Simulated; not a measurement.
# How long does r²SCAN take for MoRuRhPd?

The system is a crystal of composition MoRuRhPd. A run at the r²SCAN level (4 atoms, 18×18×6 k mesh) needed 13 min, on 1 thread of an AMD EPYC (Zen 3).

Cell: 4 atoms, space group P3m1, edges of 2.770, 2.770 and 8.879 Å, angles of 90°, 90° and 120°, 14.75 Å³ per atom. Single points with forces, stress and fields on a grid, computed with an electronic-structure code. Settings: no spin polarisation.

| Method | Basis | k mesh | Gap (eV) | Pressure (GPa) | Largest force (eV/Å) | Wall time | Hardware | Notes |
| --- | --- | --- | --- | --- | --- | --- | --- | --- |
| PBE | PAW, 420 eV | 24×24×6 | none | 0.1 | 0.011 | 85 s | 1 thread, Arm Neoverse V2 |  |
| PBEsol | PAW, 420 eV | 18×18×6 | none | −9.3 | 0.064 | 7.7 min | 1 thread, AMD EPYC (Zen 3) | also bands on a path, DOS, Bader charges and populations |
| r²SCAN | PAW, 500 eV | 18×18×6 | none | −5.0 | 0.135 | 13 min | 1 thread, AMD EPYC (Zen 3) | also bands on a path, DOS, Bader charges and populations |

No ratio to PBE is drawn for r²SCAN, since the runs differ in hardware and settings.

The r²SCAN run was launched with `dft run input.yaml --threads 1 --pin off --max-ram 2560MiB --backend cpu --events-out ev --progress --plain --runs-dir out`.

Times are wall-clock times, each measured once on a shared host, where other jobs can slow it. The program was a development build of December 2026, and later builds may differ in speed. The results hold for the settings shown, and need not be converged.
